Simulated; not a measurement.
# C4H4BF3: results and run times by method

C4H4BF3 (SMILES FCC#CCB(F)F) has 12 atoms, and is taken here as neutral and with spin multiplicity 1. A run at the r²SCAN-D4/def2-SVP level (132 basis functions) needed 1.2 s, on 4 threads of an Arm Neoverse V2.

Neighbour distances include: C–F 1.38 Å, B–F 1.31 to 1.32 Å, C–C 1.20 to 1.45 Å, B–C 1.58 Å. Single points, computed with an electronic-structure code. Each one ran with 4 threads of an Arm Neoverse V2.
- r²SCAN-D4 (def2-SVP, 132 functions; no search from other starts): 1.2 s; energy −478.66380 hartree
- HF (STO-3G, 44 functions): 0.12 s; energy −470.48284 hartree

No ratio is drawn from the two times, since the runs differ in settings.

The r²SCAN-D4/def2-SVP run was launched with `dft run input.yaml --threads 4 --pin off --max-ram 7830MiB --events-out events.jsonl --progress --plain --runs-dir runs`.

Each time is the wall time of a single run on a host shared with other jobs, which makes it rough. The program was a development build of December 2026, and later builds may differ in speed. Unless noted, its times include a search for a lower state from other starts. The results hold for the settings shown, and need not be converged.
